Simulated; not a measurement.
# LuScP2: results and run times by method

The system is a crystal of composition LuScP2. A run at the HSE06 level (4 atoms, 4×4×4 k mesh) needed 25 s, on 4 threads of an Arm Neoverse V1. Every run below took under a minute.

Cell: 4 atoms, space group R-3m, edges of 6.632 Å, angles of 33.6°, 19.90 Å³ per atom. Single points with forces and stress, computed with an electronic-structure code. Settings: no spin polarisation.

| Method | Basis | k mesh | Gap (eV) | Pressure (GPa) | Largest force (eV/Å) | Wall time | Hardware | Notes |
| --- | --- | --- | --- | --- | --- | --- | --- | --- |
| PBE | PAW, 420 eV | 8×8×8 | none | 0.0 | 0.059 | 8.8 s | 2 threads, Arm Neoverse V1 | also bands on a path |
| r²SCAN | PAW, 500 eV | 6×6×6 | none | 0.0 | 0.003 | 3.5 s | 4 threads, Arm Neoverse V1 |  |
| HSE06 | PAW, 420 eV | 4×4×4 | – | 0.3 | 0.161 | 25 s | 4 threads, Arm Neoverse V1 | also fields on a grid |

No ratio to PBE is drawn for r²SCAN or HSE06, since the runs differ in hardware and settings.

Starting cell: 4 atoms, space group R-3m, edges of 6.619 Å, angles of 33.7°, 19.89 Å³ per atom. Relaxation of cell and atoms, computed with an electronic-structure code. Further output: fields on a grid. Settings: plane waves to 500 eV with PAW; an 8×8×8 k mesh; no spin polarisation. r²SCAN took 49 s on 2 threads of an Arm Neoverse V1. Result: relaxed volume 19.90 Å³/atom, no gap.

The HSE06 run was launched with `dft run input.yaml --threads 4 --pin off --max-ram 3686MiB --backend cpu --events-out ev --progress --plain --runs-dir out`.

Each time is the wall time of a single run on a shared host, where other jobs can slow it. The times of the program are those of a development build of December 2026. Results belong to these settings; their convergence is not shown here.
